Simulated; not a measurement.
# What PBE and CCSD(T) cost for Li3H6

Li3H6 has 9 atoms, and is taken here as neutral and with spin multiplicity 2. A run at the CCSD(T)/def2-TZVPPD level (168 basis functions) finished in 4.2 min, on 4 threads of an Arm Neoverse V2, building on an earlier run. Every run below took under five minutes.

Neighbour distances: Li–Li 2.38 to 2.42 Å, Li–H 1.82 to 1.97 Å, H–H 0.77 Å. Single points, run with an electronic-structure code. Settings: unrestricted. Each run used 4 threads of an Arm Neoverse V2.
- PBE-D4 (def2-TZVPD, 105 functions; no search from other starts; started from an earlier run): 0.90 s; energy −25.95970 hartree
- r²SCAN-D4 (def2-TZVPD, 105 functions; no search from other starts; started from an earlier run): 1.8 s; energy −26.02126 hartree
- HSE06-D4 (STO-3G, 21 functions; no search from other starts; also forces): 0.60 s; energy −25.57393 hartree, dipole 1.74 D
- PBE0-D4 (def2-TZVPD, 105 functions): 1.1 s; energy −25.96828 hartree
- CCSD(T) (def2-TZVPPD, 168 functions; no frozen orbitals; no search from other starts; started from an earlier run): 4.2 min; energy −25.96932 hartree, correlation energy −0.28072 hartree

No ratio to PBE-D4/def2-TZVPD is drawn for the higher levels, because of different settings or a start from an earlier run.

The CCSD(T)/def2-TZVPPD run was launched with `dft run in.yaml --threads 4 --pin off --events-out ev --progress --plain --max-ram 3916MiB`.

Each time is the wall time of a single run on a shared host, where other jobs can slow it. The times of the program are those of a development build of December 2026. Unless noted, its times include a search for a lower state from other starts. The results hold for the settings shown, and need not be converged.
